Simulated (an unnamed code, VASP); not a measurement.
# How long does r²SCAN take for P14?

The system is a slab of composition P14. A relaxation of the atoms at the r²SCAN level (14 atoms, 11×7×1 k mesh) took 34 min in the unnamed code, on 1 thread of an AMD EPYC 7R43 (Zen 3).

Starting cell: 14 atoms, edges of 3.300, 5.752 and 30.138 Å, angles of 90°, 90° and 106.7°. Relaxation of the atoms, computed with the unnamed code. Further output: fields on a grid. Settings: plane waves to 500 eV with PAW; an 11×7×1 k mesh; no spin polarisation. r²SCAN took 34 min on 1 thread of an AMD EPYC 7R43 (Zen 3). Result: no gap.

Another structure of this composition: 14 atoms, edges of 3.310, 5.880 and 30.166 Å, angles of 90°, 90° and 106.3°. Single point with forces and stress, computed with VASP 6.6.1. Settings: plane waves to 520 eV with PAW (P); an 11×6×1 k mesh; no spin polarisation; symmetry off; PBE. Result: no gap, largest force 1.389 eV/Å.

The forces show that the atoms are well away from equilibrium.

The r²SCAN run was launched with `dft run input.yaml --threads 1 --pin off --max-ram 2560MiB --backend cpu --events-out ev --progress --plain --runs-dir out`.

Each time is the wall time of a single run on a host shared with other jobs, which makes it rough. The times of the unnamed code are those of a development build of December 2026. The results hold for the settings shown, and need not be converged.
